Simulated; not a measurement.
# How long does ωB97 take for C5H5N?

C5H5N has 11 atoms, and is taken here with a charge of −1 and with spin multiplicity 2. A run at the ωB97/STO-3G level (35 basis functions) finished in 2.1 s, on 4 threads of an Arm Neoverse V2. Every run below took under ten seconds.

Neighbour distances: C–N 1.27 to 1.41 Å, C–C 1.20 to 1.43 Å, C–H 1.06 to 1.09 Å. Single point with forces, run with an electronic-structure code. Settings: STO-3G (35 functions); unrestricted. ωB97 took 2.1 s on 4 threads of an Arm Neoverse V2. Result: energy −244.89380 hartree.

Another geometry was used too. Neighbour distances: C–N 1.18 to 1.39 Å, C–C 0.98 to 1.56 Å, C–H 0.93 to 1.17 Å. The geometry need not be a minimum. Single point with forces, run with an electronic-structure code. Settings: cc-pVTZ (250 functions); unrestricted. RPBE took 3.7 s on 4 threads of an Arm Neoverse V2. Result: energy −248.01866 hartree.

The ωB97/STO-3G run was launched with `dft run in.yaml --threads 4 --pin off --events-out ev --progress --plain --max-ram 10444MiB`.

Times are wall-clock times, each measured once on a host shared with other jobs, which makes it rough. The program was a development build of December 2026, and later builds may differ in speed. Unless noted, its times include a search for a lower state from other starts. The results hold for the settings shown, and need not be converged.
